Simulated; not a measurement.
What PBE and CCSD(T) cost for C6H11N2

C6H11N2 (SMILES CCn1cc[n+](C)c1) has 19 atoms, and is taken here with a charge of +1 and with spin multiplicity 1. A run at the CCSD(T)/def2-SVP level (167 basis functions) finished in 77 s, on 4 threads of an Arm Neoverse V1, building on an earlier run. Every run below took under five minutes.

Neighbour distances: C–N 1.34 to 1.47 Å, C–C 1.37 to 1.52 Å, C–H 1.09 to 1.10 Å. Single points, computed with an electronic-structure code. Settings: no search from other starts. Hardware for each run: 4 threads of an Arm Neoverse V1.

Method     Basis                      Energy (hartree)  Correlation energy (hartree)  HOMO–LUMO gap (eV)  Wall time  Notes
PBE-D4     def2-TZVP (314 functions)  −344.23847        –                             5.08                3.7 s      started from an earlier run
r²SCAN-D4  def2-TZVP (314 functions)  −344.46809        –                             5.43                9.5 s      started from an earlier run; also forces
HF         6-31G (94 functions)       −342.16106        –                             13.34               0.70 s
HSE06-D4   def2-TZVP (314 functions)  −344.25086        –                             6.33                7.0 s      started from an earlier run
PBE0-D4    def2-TZVP (314 functions)  −344.27116        –                             7.11                6.5 s      started from an earlier run
ωB97M-V    def2-TZVP (314 functions)  −344.51132        –                             11.41               18 s       started from an earlier run
MP2        def2-TZVP (314 functions)  −343.79538        −1.36325                      –                   8.5 s      8 frozen orbitals; started from an earlier run
RPA@PBE    def2-TZVP (314 functions)  −344.54198        −2.18426                      –                   13 s       8 frozen orbitals; started from an earlier run
CCSD(T)    def2-SVP (167 functions)   −343.31764        −1.25498                      –                   77 s       8 frozen orbitals; started from an earlier run

No ratio to PBE-D4/def2-TZVP is drawn for the higher levels, because of different settings or a start from an earlier run.

The CCSD(T)/def2-SVP run was launched with:
    dft run in.yaml --threads 4 --pin off --events-out ev --progress --plain --max-ram 4787MiB

Each time is the wall time of a single run on a shared host, where other jobs can slow it. The times of the program are those of a development build of December 2026. The results hold for the settings shown, and need not be converged.
